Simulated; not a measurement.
# C3H4Cl: results and run times by method

C3H4Cl (SMILES [CH2-]C=CCl) has 8 atoms, and is taken here with a charge of −1 and with spin multiplicity 1. A run at the CCSD(T)/def2-SVPD level (119 basis functions) took 17 s, on 2 threads of an Intel Xeon at 2.5 GHz (Skylake/Cascade Lake). Every run below took under a minute.

Neighbour distances: C–Cl 1.83 Å, C–C 1.38 to 1.40 Å, C–H 1.09 to 1.11 Å. Single points, computed with an electronic-structure code. Each one ran with 2 threads of an Intel Xeon at 2.5 GHz (Skylake/Cascade Lake).

| Method | Basis | Energy (hartree) | Correlation energy (hartree) | HOMO–LUMO gap (eV) | Wall time | Notes |
| --- | --- | --- | --- | --- | --- | --- |
| PBE0 | def2-TZVPD (193 functions) | −576.64837 | – | 3.23 | 7.5 s | also forces |
| MP2 | def2-TZVPPD (230 functions) | −576.12521 | −0.70909 | – | 12 s | 8 frozen orbitals |
| CCSD(T) | def2-SVPD (119 functions) | −575.79069 | −0.65173 | – | 17 s | 8 frozen orbitals |

No ratio to PBE0/def2-TZVPD is drawn for MP2/def2-TZVPPD or CCSD(T)/def2-SVPD, since the runs differ in settings. The highest filled level lies above zero in at least one run, where the extra charge is then held only by the finite basis.

Another geometry was used too. Neighbour distances: C–Cl 1.80 Å, C–C 1.36 to 1.40 Å, C–H 1.08 to 1.10 Å. Single point, computed with an electronic-structure code. Settings: def2-SVPD (119 functions); no search from other starts. r²SCAN-D4 took 2.9 s on 2 threads of an Intel Xeon at 2.5 GHz (Skylake/Cascade Lake). Result: energy −576.56607 hartree.

The CCSD(T)/def2-SVPD run was launched with `dft run input.yaml --threads 2 --pin off --max-ram 4350MiB --events-out events.jsonl --progress --plain --runs-dir runs`.

Each time is the wall time of a single run on a host shared with other jobs, which makes it rough. The times of the program are those of a development build of December 2026. Unless noted, its times include a search for a lower state from other starts. Results belong to these settings; their convergence is not shown here.
